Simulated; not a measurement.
# What PBE and r²SCAN cost for Mn2Sn

The system is a crystal of composition Mn2Sn. A relaxation of cell and atoms at the r²SCAN level (6 atoms, 12×12×8 k mesh) needed 16 min, on 1 thread of an Intel Xeon at 2.7 GHz.

Starting cell: 6 atoms, space group P6_3/mmc, edges of 4.380, 4.380 and 5.500 Å, angles of 90°, 90° and 120°, 15.23 Å³ per atom. Relaxations of cell and atoms, run with an electronic-structure code. Further output: fields on a grid. Settings: a 12×12×8 k mesh.
- PBE (plane waves to 420 eV with PAW; no spin polarisation): 3.3 min on 1 thread of an Arm Neoverse V2; relaxed volume 14.20 Å³/atom, no gap
- r²SCAN (plane waves to 500 eV with PAW; spin-polarised; also populations): 16 min on 1 thread of an Intel Xeon at 2.7 GHz; relaxed volume 16.64 Å³/atom, no gap, net moment 13.85 μB

No ratio is drawn from the two times, since the runs differ in hardware and settings.

The r²SCAN run was launched with `dft run input.yaml --threads 1 --pin off --max-ram 2560MiB --backend cpu --events-out ev --progress --plain --runs-dir out`.

Each time is the wall time of a single run on a shared host, where other jobs can slow it. The times of the program are those of a development build of December 2026. With spin, its times can include a search for a lower state. Some runs may not have reached the lowest state. Results belong to these settings; their convergence is not shown here.
